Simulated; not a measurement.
# SnHOF3 at 2 levels of theory: results, times and hardware

SnHOF3 has 6 atoms, and is taken here with a charge of −1 and with spin multiplicity 2. A run at the PBE0/def2-TZVPD level (225 basis functions) needed 5.1 s, on 2 threads of an Intel Xeon 6975P-C (Granite Rapids). Every run below took under ten seconds.

Neighbour distances: Sn–F 1.91 Å, Sn–O 1.94 Å, O–H 0.97 Å. Single point, run with an electronic-structure code. Settings: def2-TZVPD (225 functions); unrestricted; no search from other starts; core potential. PBE0 took 5.1 s on 2 threads of an Intel Xeon 6975P-C (Granite Rapids). Result: energy −589.63007 hartree.

Another geometry was used too. Neighbour distances: Sn–F 1.88 to 1.89 Å, Sn–O 1.92 Å, O–H 0.96 Å. Single point with forces, run with an electronic-structure code. Settings: def2-TZVPD (225 functions); unrestricted; core potential. PBE-D3(BJ)-ATM took 9.0 s on 4 threads of an Arm Neoverse V1. Result: energy −589.63361 hartree.

The PBE0 run was launched with `dft run input.yaml --threads 2 --pin off --max-ram 5220MiB --events-out events.jsonl --progress --plain --runs-dir runs`.

Each time is the wall time of a single run on a shared host, where other jobs can slow it. The program was a development build of December 2026, and later builds may differ in speed. Unless noted, its times include a search for a lower state from other starts. Results belong to these settings; their convergence is not shown here.
